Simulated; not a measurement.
# What PBE and r²SCAN cost for FeP

The system is a crystal of composition FeP. A relaxation of cell and atoms at the r²SCAN level (8 atoms, 4×6×4 k mesh) finished in 6.5 min, on 1 thread of an Arm Neoverse V2. Every run below took under ten minutes.

Starting cell: 8 atoms, space group Pnma, edges of 5.187, 3.093 and 5.793 Å, angles of 90°, 11.62 Å³ per atom. Relaxations of cell and atoms, run with an electronic-structure code.

| Method | Basis | k mesh | Relaxed volume (Å³/atom) | Gap (eV) | Net moment (μB) | Wall time | Hardware | Notes |
| --- | --- | --- | --- | --- | --- | --- | --- | --- |
| PBE | PAW, 420 eV | 8×12×6 | 11.28 | none | – | 4.8 min | 2 threads, Intel Xeon at 2.5 GHz (Skylake/Cascade Lake) | no spin polarisation |
| r²SCAN | PAW, 500 eV | 4×6×4 | 11.14 | none | 1.99 | 6.5 min | 1 thread, Arm Neoverse V2 | spin-polarised; also populations |

No ratio is drawn from the two times, since the runs differ in hardware and settings.

The r²SCAN run was launched with `dft run input.yaml --threads 1 --pin off --max-ram 3072MiB --backend cpu --events-out ev --progress --plain --runs-dir out`.

Times are wall-clock times, each measured once on a host shared with other jobs, which makes it rough. The times of the program are those of a development build of December 2026. Some runs may not have reached the lowest state. The results hold for the settings shown, and need not be converged.
